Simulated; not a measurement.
How long does CCSD(T) take for MgSiH2O?

MgSiH2O has 5 atoms, and is taken here as neutral and with spin multiplicity 1. A run at the CCSD(T)/def2-TZVPP level (133 basis functions) finished in 9.5 s, on 2 threads of an Intel Xeon Platinum 8488C (Sapphire Rapids).

Neighbour distances: Mg–Si 2.80 Å, Si–O 1.67 Å, Si–H 1.55 Å, O–H 0.96 Å. Single points, computed with an electronic-structure code. Settings: def2-TZVPP (133 functions). Each one ran with 2 threads of an Intel Xeon Platinum 8488C (Sapphire Rapids).

Method     Energy (hartree)  Correlation energy (hartree)  HOMO–LUMO gap (eV)  Wall time  Notes
PBE-D4     −565.68483        –                             –                   0.80 s
r²SCAN-D4  −565.93281        –                             –                   1.6 s
B3LYP-D4   −566.08247        –                             –                   1.1 s
PBE0-D4    −565.72226        –                             3.12                1.1 s
ωB97M-V    −565.97447        –                             –                   3.5 s
CCSD(T)    −565.19242        −0.59779                      –                   9.5 s      7 frozen orbitals

On like hardware and at like settings, ωB97M-V took about 2.2 times as long as r²SCAN-D4, and CCSD(T) about 6.1 times.

The CCSD(T) run was launched with:
    dft run in.yaml --threads 2 --pin off --events-out ev --progress --plain --max-ram 4352MiB

Times are wall-clock times, each measured once on a shared host, where other jobs can slow it. The times of the program are those of a development build of December 2026. Unless noted, its times include a search for a lower state from other starts. Results belong to these settings; their convergence is not shown here.
